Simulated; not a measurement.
# The cost of calculations on Rb2PbF6

The system is a crystal of composition Rb2PbF6. A run at the r²SCAN level (9 atoms, 6×6×6 k mesh) took 11 s, on 2 threads of an Arm Neoverse V1.

Cell: 9 atoms, space group Fm-3m, edges of 6.238 Å, angles of 60°, 19.07 Å³ per atom. Single points with forces, stress and bands on a path, run with an electronic-structure code. Settings: a 6×6×6 k mesh; no spin polarisation. Each run used 2 threads of an Arm Neoverse V1.

| Method | Basis | Gap (eV) | Pressure (GPa) | Largest force (eV/Å) | Wall time |
| --- | --- | --- | --- | --- | --- |
| PBE | PAW, 420 eV | 3.92 | 3.1 | 0.417 | 5.0 s |
| r²SCAN | PAW, 500 eV | 4.45 | 0.0 | 0.002 | 11 s |

No ratio is drawn from the two times, since the runs differ in settings.

The r²SCAN run was launched with `dft run input.yaml --threads 2 --pin off --max-ram 3686MiB --backend cpu --events-out ev --progress --plain --runs-dir out`.

Each time is the wall time of a single run on a host shared with other jobs, which makes it rough. The times of the program are those of a development build of December 2026. Gaps are read on the k mesh, which can miss the band edges. The results hold for the settings shown, and need not be converged.
